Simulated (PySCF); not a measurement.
How long does CCSD(T) take for C2H9BOSi?

C2H9BOSi (SMILES BOC[SiH2]C) has 14 atoms, and is taken here as neutral and with spin multiplicity 1. A run at the CCSD(T)/def2-SVP level (119 basis functions) took 2.8 min in PySCF, on 1 thread of an Arm Neoverse V2. Every run below took under five minutes.

Neighbour distances include: Si–C 1.87 to 1.89 Å, C–O 1.43 Å, B–O 1.34 Å, Si–H 1.49 Å. Single points, run with PySCF 2.14.0.

Method     Basis                      Energy (hartree)  HOMO–LUMO gap (eV)  Dipole (D)  Wall time  Hardware                                                Notes
PBE        def2-SVPD (179 functions)  −470.60399        5.63                1.52        4.0 min    1 thread, Intel Xeon at 2.5 GHz (Skylake/Cascade Lake)  also forces
M06-L      def2-SVP (119 functions)   −470.96784        6.56                1.63        1.7 min    1 thread, Arm Neoverse V1
HF         def2-SVP (119 functions)   −469.25978        15.00               1.37        41 s       1 thread, Intel Xeon at 2.5 GHz (Skylake/Cascade Lake)  also forces
B3LYP      def2-SVP (119 functions)   −471.02238        7.69                1.56        47 s       1 thread, Arm Neoverse V1
CAM-B3LYP  def2-SVP (119 functions)   −470.90232        10.68               1.55        67 s       1 thread, Arm Neoverse V1
PBE0       def2-SVP (119 functions)   −470.64951        8.15                1.55        44 s       1 thread, Arm Neoverse V1

With matching settings and hardware, PBE0/def2-SVP took about 0.43 times as long as M06-L/def2-SVP. A ratio under one can come from fewer iterations or a quieter host.

Another geometry was used too. Neighbour distances include: Si–C 1.87 to 1.89 Å, C–O 1.43 Å, B–O 1.34 Å, Si–H 1.49 Å. No bond of normal length joins C2H8BOSi and H, which come within 2.40 Å. The geometry need not be a minimum. Single points, run with PySCF 2.14.0. Settings: def2-SVP (119 functions). Hardware for each run: 1 thread of an Arm Neoverse V2.

Method   Energy (hartree)  Correlation energy (hartree)  HOMO–LUMO gap (eV)  Dipole (D)  Wall time  Notes
PBE      −470.42469        –                             2.34                1.30        48 s
CCSD(T)  −469.84791        −0.79310                      –                   –           2.8 min    9 frozen orbitals

With matching settings and hardware, CCSD(T) took about 3.5 times as long as PBE.

The CCSD(T)/def2-SVP run was launched with:
    OMP_NUM_THREADS=1 python run.py

Each time is the wall time of a single run on a shared host, where other jobs can slow it. Results belong to these settings; their convergence is not shown here.
